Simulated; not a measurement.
# C3H5F3Si: results and run times by method

C3H5F3Si (SMILES FC(=C[SiH3])C(F)F) has 12 atoms, and is taken here as neutral and with spin multiplicity 1. A run at the r²SCAN-D4/def2-SVP level (127 basis functions) finished in 1.9 s, on 2 threads of an Intel Xeon. Every run below took under ten seconds.

Neighbour distances include: Si–C 1.89 Å, C–F 1.36 Å, C–C 1.32 to 1.50 Å, Si–H 1.46 Å. Single points, computed with an electronic-structure code. Each one ran with 2 threads of an Intel Xeon.
- r²SCAN-D4 (def2-SVP, 127 functions; no search from other starts): 1.9 s; energy −705.67696 hartree
- HF (STO-3G, 44 functions): 0.29 s; energy −694.80690 hartree

No ratio is drawn from the two times, since the runs differ in settings.

The r²SCAN-D4/def2-SVP run was launched with `dft run input.yaml --threads 2 --pin off --max-ram 4350MiB --events-out events.jsonl --progress --plain --runs-dir runs`.

Each time is the wall time of a single run on a host shared with other jobs, which makes it rough. The program was a development build of December 2026, and later builds may differ in speed. Unless noted, its times include a search for a lower state from other starts. Results belong to these settings; their convergence is not shown here.
